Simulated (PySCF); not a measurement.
# What WP04 and PBE0 cost for C4H11OPSi

C4H11OPSi (SMILES [SiH3]P1CCOCC1) has 18 atoms, and is taken here as neutral and with spin multiplicity 1. An NMR calculation at the PBE0/pcSseg-1 level (188 basis functions) needed 22 s in PySCF, on 1 thread of an Intel Xeon 6975P-C (Granite Rapids). Every run below took under a minute.

Neighbour distances include: Si–P 2.24 Å, C–P 1.87 Å, C–O 1.41 Å, C–C 1.53 Å. NMR calculations, computed with PySCF 2.14.0 (with in-house routines). Settings: pcSseg-1 (188 functions); density fitting. Hardware for each run: 1 thread of an Intel Xeon 6975P-C (Granite Rapids).

| Method | Mean C shielding (ppm) | Mean H shielding (ppm) | HOMO–LUMO gap (eV) | Wall time | Notes |
| --- | --- | --- | --- | --- | --- |
| PBE0 | 138.5 | 28.62 | 7.11 | 22 s | also field gradients |
| WP04 | 125.4 | 29.14 | 6.57 | 27 s | also fields on a grid |

No ratio is drawn from the two times, since the runs differ in settings.

Each time is the wall time of a single run on a shared host, where other jobs can slow it. The results hold for the settings shown, and need not be converged.
